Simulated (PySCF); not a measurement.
What PBE0 and B3LYP cost for C4H12S2Si2

C4H12S2Si2 has 20 atoms, and is taken here as neutral and with spin multiplicity 1. An NMR calculation at the B3LYP/pcSseg-1 level (224 basis functions) finished in 21 s in PySCF, on 2 threads of an AMD EPYC 7R43 (Zen 3). Every run below took under a minute.

Neighbour distances: Si–S 2.16 to 2.17 Å, Si–C 1.87 Å, C–H 1.10 Å. NMR calculations, run with PySCF 2.14.0 (with in-house routines). Settings: pcSseg-1 (224 functions); density fitting. Each one ran with 2 threads of an AMD EPYC 7R43 (Zen 3).

Method  Mean C shielding (ppm)  Mean H shielding (ppm)  HOMO–LUMO gap (eV)  Wall time  Notes
B3LYP   167.2                   30.83                   7.01                21 s
PBE0    172.6                   30.70                   7.45                34 s       also field gradients and fields on a grid

No cost ratio is given, since the runs differ in settings.

Times are wall-clock times, each measured once on a shared host, where other jobs can slow it. The results hold for the settings shown, and need not be converged.
